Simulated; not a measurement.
# Timings for CHFSSe: r²SCAN and PBE0

CHFSSe (SMILES FC(=S)[SeH]) has 5 atoms, and is taken here as neutral and with spin multiplicity 3, which need not be its ground state. A run at the PBE0/def2-TZVPD level (189 basis functions) took 53 s, on 1 thread of an Arm Neoverse V2.

Neighbour distances: C–Se 1.92 Å, C–S 1.61 Å, C–F 1.34 Å, Se–H 1.48 Å. Single point, run with an electronic-structure code. Settings: def2-TZVPD (189 functions); unrestricted. PBE0 took 53 s on 1 thread of an Arm Neoverse V2. Result: energy −2937.67718 hartree.

Another geometry was used too. Neighbour distances: C–Se 1.89 Å, C–S 1.61 Å, C–F 1.33 Å, Se–H 1.45 Å. Single point, computed with an electronic-structure code. Settings: def2-SVP (83 functions); unrestricted; no search from other starts. r²SCAN-D4 took 8.7 s on 1 thread of an Arm Neoverse V2. Result: energy −2937.54220 hartree.

The PBE0/def2-TZVPD run was launched with `dft run input.yaml --threads 1 --pin off --max-ram 2610MiB --events-out events.jsonl --progress --plain --runs-dir runs`.

Each time is the wall time of a single run on a shared host, where other jobs can slow it. The times of the program are those of a development build of December 2026. Unless noted, its times include a search for a lower state from other starts. Results belong to these settings; their convergence is not shown here.
